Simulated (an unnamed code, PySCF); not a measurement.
The cost of calculations on C6H6

C6H6 (SMILES CC#CC#CC) has 12 atoms, and is taken here as neutral and with spin multiplicity 1. A run at the CCSD(T)/def2-TZVPP level (270 basis functions) finished in 2.4 min in the unnamed code, on 4 threads of an Intel Xeon Platinum 8259CL (Cascade Lake).

Neighbour distances: C–C 1.21 to 1.45 Å, C–H 1.09 Å. Single points, run with the unnamed code. Each one ran with 4 threads of an Intel Xeon Platinum 8259CL (Cascade Lake).

Method      Basis                       Energy (hartree)  Correlation energy (hartree)  HOMO–LUMO gap (eV)  Wall time  Notes
LDA         def2-TZVPP (270 functions)  −230.04845        –                             4.61                1.8 s
BLYP-D4     def2-TZVPP (270 functions)  −232.14512        –                             4.64                2.7 s
B97M-V      def2-TZVPP (270 functions)  −232.23184        –                             5.13                7.5 s
r²SCAN-D4   def2-TZVPP (270 functions)  −232.07808        –                             5.03                4.6 s      also forces
HSE06-D4    def2-TZVPP (270 functions)  −231.92158        –                             5.88                4.5 s
PBE0-D4     def2-TZVPP (270 functions)  −231.93537        –                             6.64                3.8 s
r²SCAN0-D4  def2-TZVPP (270 functions)  −232.04877        –                             6.87                5.0 s
B2PLYP      def2-TZVPP (270 functions)  −232.01375        –                             –                   6.0 s      6 frozen orbitals
MP2         def2-QZVPP (522 functions)  −231.68888        −1.00289                      –                   28 s       6 frozen orbitals
RPA@PBE     def2-TZVPP (270 functions)  −232.13580        −1.51460                      –                   7.0 s      6 frozen orbitals
CCSD(T)     def2-TZVPP (270 functions)  −231.69705        −1.02058                      –                   2.4 min    6 frozen orbitals

With matching settings and hardware, B2PLYP/def2-TZVPP took about 3.4 times as long as LDA/def2-TZVPP, RPA@PBE/def2-TZVPP about 4.0 times and CCSD(T)/def2-TZVPP about 82 times. No ratio to LDA/def2-TZVPP is drawn for r²SCAN-D4/def2-TZVPP or MP2/def2-QZVPP, since the runs differ in settings.

Another geometry was used too. Neighbour distances: C–C 1.21 to 1.44 Å, C–H 1.09 Å. Single points, computed with PySCF 2.14.0. Settings: 6-31G* (96 functions). Each one ran with 1 thread of an Intel Xeon at 2.7 GHz.

Method   Energy (hartree)  Correlation energy (hartree)  HOMO–LUMO gap (eV)  Notes
PBE      −231.81256        –                             4.70
r²SCAN   −231.97643        –                             5.07
B3LYP    −232.13112        –                             6.30
B2PLYP   −231.85781        –                             –                   6 frozen orbitals
CCSD(T)  −231.40631        −0.81808                      –                   6 frozen orbitals

The CCSD(T)/def2-TZVPP run was launched with:
    dft run in.yaml --threads 4 --pin off --events-out ev --progress --plain --max-ram 10444MiB

Each time is the wall time of a single run on a host shared with other jobs, which makes it rough. The times of the unnamed code are those of a development build of December 2026. Unless noted, its times include a search for a lower state from other starts. Results belong to these settings; their convergence is not shown here.
